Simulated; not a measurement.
# The cost of calculations on CH6AsCu

CH6AsCu has 9 atoms, and is taken here with a charge of +1 and with spin multiplicity 2. A run at the CCSD(T)/def2-TZVP level (160 basis functions) needed 59 s, on 4 threads of an Intel Xeon Platinum 8581C (Emerald Rapids), building on an earlier run. Every run below took under five minutes.

Neighbour distances: Cu–As 2.35 Å, Cu–C 1.93 Å, As–H 1.52 Å, C–H 1.10 Å. Single points, computed with an electronic-structure code. Settings: def2-TZVP (160 functions); unrestricted; no search from other starts; started from an earlier run. Each run used 4 threads of an Intel Xeon Platinum 8581C (Emerald Rapids).

| Method | Energy (hartree) | Correlation energy (hartree) | Wall time | Notes |
| --- | --- | --- | --- | --- |
| PBE-D4 | −3917.19512 | – | 1.4 s |  |
| r²SCAN-D4 | −3917.78800 | – | 2.6 s |  |
| PBE0-D4 | −3917.26512 | – | 2.4 s |  |
| CCSD(T) | −3915.10893 | −0.87141 | 59 s | 19 frozen orbitals |

No ratio to PBE-D4 is drawn for r²SCAN-D4, PBE0-D4 or CCSD(T), because of different settings or a start from an earlier run.

The CCSD(T) run was launched with `dft run in.yaml --threads 4 --pin off --events-out ev --progress --plain --max-ram 3916MiB`.

Times are wall-clock times, each measured once on a shared host, where other jobs can slow it. The program was a development build of December 2026, and later builds may differ in speed. The results hold for the settings shown, and need not be converged.
